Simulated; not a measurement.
# Mo3Si3: results and run times by method

Mo3Si3 has 6 atoms, and is taken here with a charge of −1 and with spin multiplicity 2. A run at the RPA@PBE/def2-TZVPD level (249 basis functions) finished in 23 s, on 4 threads of an Arm Neoverse V1, building on an earlier run.

Neighbour distances: Mo–Mo 2.27 to 3.21 Å, Mo–Si 2.33 to 2.68 Å. Single points, computed with an electronic-structure code. Settings: def2-TZVPD (249 functions); unrestricted; no search from other starts; core potential; started from an earlier run. Each one ran with 4 threads of an Arm Neoverse V1.

| Method | Energy (hartree) | Correlation energy (hartree) | Wall time | Notes |
| --- | --- | --- | --- | --- |
| PBE-D4 | −1072.87939 | – | 14 s | also forces |
| revPBE-D4 | −1073.23337 | – | 13 s |  |
| r²SCAN-D4 | −1073.19673 | – | 83 s |  |
| PBE0-D4 | −1072.75130 | – | 1.7 min |  |
| r²SCANh-D4 | −1073.10495 | – | 2.5 min |  |
| ωB97X-V | −1072.76121 | – | 1.7 min |  |
| MP2 | −1070.81823 | −1.56335 | 27 s | 15 frozen orbitals |
| RPA@PBE | −1071.56625 | −2.56800 | 23 s | 15 frozen orbitals |

No ratio to PBE-D4 is drawn for the higher levels, since the runs differ in settings. The highest filled level lies above zero in at least one run, where the extra charge is then held only by the finite basis. ⟨S²⟩ of the unrestricted determinant reaches 7.00, against 0.75 for a pure spin state.

The RPA@PBE run was launched with `dft run in.yaml --threads 4 --pin off --events-out ev --progress --plain --max-ram 4787MiB`.

Times are wall-clock times, each measured once on a host shared with other jobs, which makes it rough. The program was a development build of December 2026, and later builds may differ in speed. The results hold for the settings shown, and need not be converged.
